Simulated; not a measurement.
# How long does CCSD(T) take for CH5Cl2GaS?

CH5Cl2GaS (SMILES [CH3][Ga-]([SH2+])([Cl])[Cl]) has 10 atoms, and is taken here as neutral and with spin multiplicity 1. A run at the CCSD(T)/def2-TZVPP level (275 basis functions) finished in 3.5 min, on 8 threads of an Arm Neoverse V1. Every run below took under five minutes.

Neighbour distances include: Ga–Cl 2.17 Å, Ga–S 2.58 Å, Ga–C 1.96 Å, S–H 1.34 Å. Single points, run with an electronic-structure code. Each run used 8 threads of an Arm Neoverse V1.

| Method | Basis | Energy (hartree) | Correlation energy (hartree) | HOMO–LUMO gap (eV) | Dipole (D) | Wall time | Notes |
| --- | --- | --- | --- | --- | --- | --- | --- |
| LDA | def2-TZVPP (275 functions) | −3276.98081 | – | 5.17 | – | 1.1 s |  |
| BLYP-D4 | def2-TZVPP (275 functions) | −3284.80211 | – | 5.06 | – | 1.8 s |  |
| B97M-V | def2-TZVPP (275 functions) | −3284.04752 | – | 5.70 | – | 8.0 s |  |
| r²SCAN-D4 | def2-TZVPP (275 functions) | −3284.63630 | – | 5.71 | 5.29 | 4.4 s | also forces |
| HSE06-D4 | def2-TZVPP (275 functions) | −3283.99205 | – | 6.63 | – | 3.6 s |  |
| PBE0-D4 | def2-TZVPP (275 functions) | −3284.01855 | – | 7.41 | – | 3.4 s |  |
| r²SCAN0-D4 | def2-TZVPP (275 functions) | −3284.59800 | – | 7.80 | – | 5.5 s |  |
| B2PLYP | def2-TZVPP (275 functions) | −3283.96225 | – | – | – | 4.8 s | 25 frozen orbitals |
| MP2 | def2-QZVPP (506 functions) | −3282.12325 | −1.29045 | – | – | 25 s | 25 frozen orbitals |
| RPA@PBE | def2-TZVPP (275 functions) | −3282.28097 | −1.60424 | – | – | 4.0 s | 25 frozen orbitals |
| CCSD(T) | def2-TZVPP (275 functions) | −3281.83338 | −1.07900 | – | – | 3.5 min | 25 frozen orbitals |

At the same numerical settings on the same kind of machine, B2PLYP/def2-TZVPP took about 4.2 times as long as LDA/def2-TZVPP, RPA@PBE/def2-TZVPP about 3.4 times and CCSD(T)/def2-TZVPP about 180 times. No ratio to LDA/def2-TZVPP is drawn for r²SCAN-D4/def2-TZVPP or MP2/def2-QZVPP, since the runs differ in settings.

The CCSD(T)/def2-TZVPP run was launched with `dft run in.yaml --threads 8 --pin off --events-out ev --progress --plain --max-ram 18278MiB`.

Times are wall-clock times, each measured once on a host shared with other jobs, which makes it rough. The program was a development build of December 2026, and later builds may differ in speed. Unless noted, its times include a search for a lower state from other starts. Results belong to these settings; their convergence is not shown here.
